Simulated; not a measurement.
AlSiNH2F at 3 levels of theory: results, times and hardware

AlSiNH2F (SMILES [F][Al][NH][SiH]) has 6 atoms, and is taken here as neutral and with spin multiplicity 2. A run at the CCSD(T)/def2-SVP level (74 basis functions) finished in 22 s, on 1 thread of an Intel Xeon at 2.5 GHz (Skylake/Cascade Lake). Every run below took under a minute.

Neighbour distances include: Al–F 1.67 Å, Si–N 1.75 Å, Al–N 1.82 Å, Si–H 1.54 Å. Single points, computed with an electronic-structure code. Settings: unrestricted. Each run used 1 thread of an Intel Xeon at 2.5 GHz (Skylake/Cascade Lake).

Method   Basis                       Energy (hartree)  Correlation energy (hartree)  Dipole (D)  Wall time  Notes
PBE0     def2-TZVPD (181 functions)  −687.45845        –                             0.40        28 s       also forces
MP2      def2-TZVPP (174 functions)  −686.67024        −0.61311                      –           51 s       12 frozen orbitals
CCSD(T)  def2-SVP (74 functions)     −686.19013        −0.51875                      –           22 s       12 frozen orbitals

No ratio to PBE0/def2-TZVPD is drawn for MP2/def2-TZVPP or CCSD(T)/def2-SVP, since the runs differ in settings.

The CCSD(T)/def2-SVP run was launched with:
    dft run input.yaml --threads 1 --pin off --max-ram 2610MiB --events-out events.jsonl --progress --plain --runs-dir runs

Each time is the wall time of a single run on a shared host, where other jobs can slow it. The program was a development build of December 2026, and later builds may differ in speed. Unless noted, its times include a search for a lower state from other starts. Results belong to these settings; their convergence is not shown here.
